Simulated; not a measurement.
C4H10B: results and run times by method

C4H10B (SMILES CBC[CH+]C) has 15 atoms, and is taken here with a charge of +1 and with spin multiplicity 1. A run at the r²SCAN-D4/def2-SVP level (120 basis functions) needed 1.1 s, on 2 threads of an Intel Xeon 6975P-C (Granite Rapids). Every run below took under ten seconds.

Neighbour distances: C–C 1.40 to 1.45 Å, B–C 1.54 to 1.66 Å, C–H 1.09 to 1.10 Å, B–H 1.16 Å. Single points, run with an electronic-structure code. Hardware for each run: 2 threads of an Intel Xeon 6975P-C (Granite Rapids).

Method     Basis                     Energy (hartree)  Wall time  Notes
r²SCAN-D4  def2-SVP (120 functions)  −182.73134        1.1 s      no search from other starts
HF         STO-3G (35 functions)     −179.58056        0.12 s

No ratio is drawn from the two times, since the runs differ in settings.

The r²SCAN-D4/def2-SVP run was launched with:
    dft run input.yaml --threads 2 --pin off --max-ram 4350MiB --events-out events.jsonl --progress --plain --runs-dir runs

Each time is the wall time of a single run on a shared host, where other jobs can slow it. The times of the program are those of a development build of December 2026. Unless noted, its times include a search for a lower state from other starts. The results hold for the settings shown, and need not be converged.
